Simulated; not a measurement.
# How long does HSE06 take for NaSi8O16?

The system is a supercell of composition NaSi8O16. A run at the HSE06 level (25 atoms, 1×1×1 shifted k mesh) took 32 s, on one NVIDIA H100 GPU and 2 threads of an AMD EPYC 7R13 (Zen 3), building on an earlier run.

Cell: 25 atoms, edges of 8.726, 8.726 and 7.186 Å, angles of 65.7°, 65.7° and 48.6°, 14.65 Å³ per atom. Single points with forces, computed with an electronic-structure code. Settings: a 1×1×1 shifted k mesh; spin-polarised; total moment held. Hardware for each run: one NVIDIA H100 GPU and 2 threads of an AMD EPYC 7R13 (Zen 3).

| Method | Basis | Gap (eV) | Largest force (eV/Å) | Net moment (μB) | Wall time | Notes |
| --- | --- | --- | --- | --- | --- | --- |
| LDA | PAW (an earlier set), 420 eV | 0.13 | 0.370 | 1.00 | 10 s |  |
| PBE | PAW (an earlier set), 550 eV | 0.08 | 0.022 | 1.00 | 4.7 s |  |
| r²SCAN | PAW (an earlier set), 500 eV | 0.18 | 0.320 | 1.00 | 6.3 s |  |
| HSE06 | PAW (an earlier set), 420 eV | 0.52 | 0.369 | 1.00 | 32 s | started from an earlier run; also populations, field gradients and analysis of states |

No ratio to PBE is drawn for r²SCAN or HSE06, since the runs differ in settings. From LDA to HSE06 the gap goes from 0.13 to 0.52 eV. At one k point in this cell, the results of HSE06 may be off.

Times are wall-clock times, each measured once on a host shared with other jobs, which makes it rough. Other jobs may have used the GPU too. The program was a development build of December 2026, and later builds may differ in speed. With spin, its times can include a search for a lower state. Gaps lie between the cell's highest filled and lowest empty level on the k mesh. The 1×1×1 mesh is coarse, and a denser one would cost more. Results belong to these settings; their convergence is not shown here.
